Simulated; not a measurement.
# SrZn at 2 levels of theory: results, times and hardware

The system is a crystal of composition SrZn. A run at the r²SCAN level (8 atoms, 4×8×6 k mesh) took 3.2 min, on 2 threads of an Arm Neoverse N1.

Cell: 8 atoms, space group Pnma, edges of 8.883, 4.549 and 6.233 Å, angles of 90°, 31.49 Å³ per atom. Single points with forces and stress, computed with an electronic-structure code. Settings: no spin polarisation.

| Method | Basis | k mesh | Gap (eV) | Pressure (GPa) | Largest force (eV/Å) | Wall time | Hardware | Notes |
| --- | --- | --- | --- | --- | --- | --- | --- | --- |
| PBE | PAW, 420 eV | 2×4×4 | none | 0.6 | 0.226 | 18 s | 1 thread, Arm Neoverse V1 |  |
| r²SCAN | PAW, 500 eV | 4×8×6 | none | 0.0 | 0.026 | 3.2 min | 2 threads, Arm Neoverse N1 | also Bader charges and fields on a grid |

No cost ratio is given, since the runs differ in hardware and settings.

The r²SCAN run was launched with `dft run input.yaml --threads 2 --pin off --max-ram 4096MiB --backend cpu --events-out ev --progress --plain --runs-dir out`.

Each time is the wall time of a single run on a host shared with other jobs, which makes it rough. The program was a development build of December 2026, and later builds may differ in speed. The results hold for the settings shown, and need not be converged.
